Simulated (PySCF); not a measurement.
# Timings for C6H9N2O: ωB97X and HSE06

C6H9N2O (SMILES CN1C2C(=O)C2C=[N+]1C) has 18 atoms, and is taken here with a charge of +1 and with spin multiplicity 1. A run at the HSE06/def2-SVP level (171 basis functions) needed 28 s in PySCF, on 1 thread of an Arm Neoverse V1. Every run below took under a minute.

Neighbour distances include: N–N 1.38 Å, C–O 1.18 Å, C–N 1.30 to 1.46 Å, C–C 1.44 to 1.63 Å. Single points, computed with PySCF 2.14.0 (with in-house routines). Settings: density fitting. Each run used 1 thread of an Arm Neoverse V1.

| Method | Basis | Energy (hartree) | HOMO–LUMO gap (eV) | Wall time |
| --- | --- | --- | --- | --- |
| HSE06 | def2-SVP (171 functions) | −417.67511 | 3.91 | 28 s |
| ωB97X-D3(BJ) | ma-def2-SVP (207 functions) | −418.29063 | 9.18 | 17 s |

No cost ratio is given, since the runs differ in settings.

Times are wall-clock times, each measured once on a host shared with other jobs, which makes it rough. Results belong to these settings; their convergence is not shown here.
